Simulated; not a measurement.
# The cost of calculations on Y3GaN4

The system is a crystal of composition Y3GaN4. A run at the HSE06 level (8 atoms, 6×6×2 k mesh) needed 2.0 min, on 4 threads of an Arm Neoverse V2.

Cell: 8 atoms, space group P3m1, edges of 3.751, 3.751 and 10.781 Å, angles of 90°, 90° and 120°, 16.42 Å³ per atom. Single points with forces, stress and bands on a path, run with an electronic-structure code. Settings: no spin polarisation. Each run used 4 threads of an Arm Neoverse V2.
- PBE (plane waves to 420 eV with PAW; 12×12×4 mesh; also fields on a grid): 15 s; gap 0.90 eV, pressure 1.6 GPa, largest force 0.261 eV/Å
- r²SCAN (plane waves to 500 eV with PAW; 12×12×4 mesh): 19 s; gap 1.15 eV, pressure 0.0 GPa, largest force 0.002 eV/Å
- HSE06 (plane waves to 420 eV with PAW; 6×6×2 mesh): 2.0 min; gap 1.80 eV, pressure −1.0 GPa, largest force 0.120 eV/Å
- PBE0 (plane waves to 420 eV with PAW; 6×6×2 mesh): 1.9 min; gap 2.47 eV, pressure −1.0 GPa, largest force 0.120 eV/Å

No ratio to PBE is drawn for r²SCAN, HSE06 or PBE0, since the runs differ in settings.

Starting cell: 8 atoms, space group P3m1, edges of 3.763, 3.763 and 10.854 Å, angles of 90°, 90° and 120°, 16.64 Å³ per atom. Relaxation of cell and atoms, run with an electronic-structure code. Further output: fields on a grid. Settings: plane waves to 500 eV with PAW; a 12×12×2 k mesh; no spin polarisation. r²SCAN took 49 s on 4 threads of an Arm Neoverse V2. Result: relaxed volume 16.42 Å³/atom, gap 1.15 eV.

The HSE06 run was launched with `dft run input.yaml --threads 4 --pin off --max-ram 6451MiB --backend cpu --events-out ev --progress --plain --runs-dir out`.

Each time is the wall time of a single run on a host shared with other jobs, which makes it rough. The times of the program are those of a development build of December 2026. Gaps are read on the k mesh, which can miss the band edges. Results belong to these settings; their convergence is not shown here.
